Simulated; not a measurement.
# Timings for ZnBH3: PBE, CCSD(T) and more

ZnBH3 has 5 atoms, and is taken here as neutral and with spin multiplicity 1. A run at the CCSD(T)/def2-TZVPP level (137 basis functions) finished in 17 s, on 2 threads of an Arm Neoverse N1.

Neighbour distances: Zn–B 2.08 Å, Zn–H 1.56 Å, B–H 1.20 Å. Single points, computed with an electronic-structure code. Settings: def2-TZVPP (137 functions). Each one ran with 2 threads of an Arm Neoverse N1.

| Method | Energy (hartree) | Correlation energy (hartree) | HOMO–LUMO gap (eV) | Wall time | Notes |
| --- | --- | --- | --- | --- | --- |
| PBE-D4 | −1805.66577 | – | – | 1.9 s |  |
| r²SCAN-D4 | −1805.94745 | – | – | 3.7 s |  |
| B3LYP-D4 | −1806.05143 | – | – | 2.7 s |  |
| PBE0-D4 | −1805.69360 | – | 4.59 | 2.4 s |  |
| ωB97M-V | −1805.86234 | – | – | 8.5 s |  |
| CCSD(T) | −1804.78561 | −0.61342 | – | 17 s | 10 frozen orbitals |

On like hardware and at like settings, r²SCAN-D4 took about 2.0 times as long as PBE-D4, ωB97M-V about 4.5 times and CCSD(T) about 8.7 times.

The CCSD(T) run was launched with `dft run in.yaml --threads 2 --pin off --events-out ev --progress --plain --max-ram 4352MiB`.

Each time is the wall time of a single run on a shared host, where other jobs can slow it. The program was a development build of December 2026, and later builds may differ in speed. Unless noted, its times include a search for a lower state from other starts. Results belong to these settings; their convergence is not shown here.
